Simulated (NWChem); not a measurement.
# C2H5Si2: results and run times by method

C2H5Si2 (SMILES [C]#C[SiH2][SiH3]) has 9 atoms, and is taken here as neutral and with spin multiplicity 2. A run at the PBE0/def2-SVP level (89 basis functions) finished in 63 s in NWChem, on 1 thread of an AMD EPYC 9R45 (Zen 5). Every run below took under five minutes.

Neighbour distances: Si–Si 2.33 Å, Si–C 1.86 Å, C–C 1.21 Å, Si–H 1.46 to 1.47 Å. Single points with forces, computed with NWChem 7.3.0. Settings: def2-SVP (89 functions); unrestricted. Each run used 1 thread of an AMD EPYC 9R45 (Zen 5).

| Method | Energy (hartree) | Dipole (D) | Wall time |
| --- | --- | --- | --- |
| HF | −656.11691 | 0.44 | 38 s |
| PBE0 | −657.42071 | 0.85 | 63 s |

No cost ratio is given, since the runs differ in settings. ⟨S²⟩ of the unrestricted determinant reaches 1.15, against 0.75 for a pure spin state.

The PBE0 run was launched with `python run.py`.

Times are wall-clock times, each measured once on a shared host, where other jobs can slow it. Results belong to these settings; their convergence is not shown here.
